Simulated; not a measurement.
Timings for AlH3O3: PBE and r²SCAN

The system is a periodic cell of composition AlH3O3. A run at the r²SCAN level (28 atoms, 5×4×4 k mesh) finished in 2.2 min, on 1 thread of an Intel Xeon Platinum 8259CL (Cascade Lake). Every run below took under five minutes.

Cell: 28 atoms, space group P-1, edges of 5.181, 6.128 and 7.099 Å, angles of 85.1°, 85.7° and 81.7°, 7.92 Å³ per atom. Single points with forces, stress, populations and field gradients, computed with an electronic-structure code. Settings: a 5×4×4 k mesh; no spin polarisation. Each one ran with 1 thread of an Intel Xeon Platinum 8259CL (Cascade Lake).

Method  Basis        Gap (eV)  Pressure (GPa)  Largest force (eV/Å)  Wall time  Notes
PBE     PAW, 420 eV  4.81      0.0             0.217                 71 s
r²SCAN  PAW, 500 eV  5.48      −5.0            0.523                 2.2 min    also fields on a grid

No cost ratio is given, since the runs differ in settings.

The r²SCAN run was launched with:
    dft run input.yaml --threads 1 --pin off --max-ram 2560MiB --backend cpu --events-out ev --progress --plain --runs-dir out

Times are wall-clock times, each measured once on a host shared with other jobs, which makes it rough. The program was a development build of December 2026, and later builds may differ in speed. Gaps are read on the k mesh, which can miss the band edges. Results belong to these settings; their convergence is not shown here.
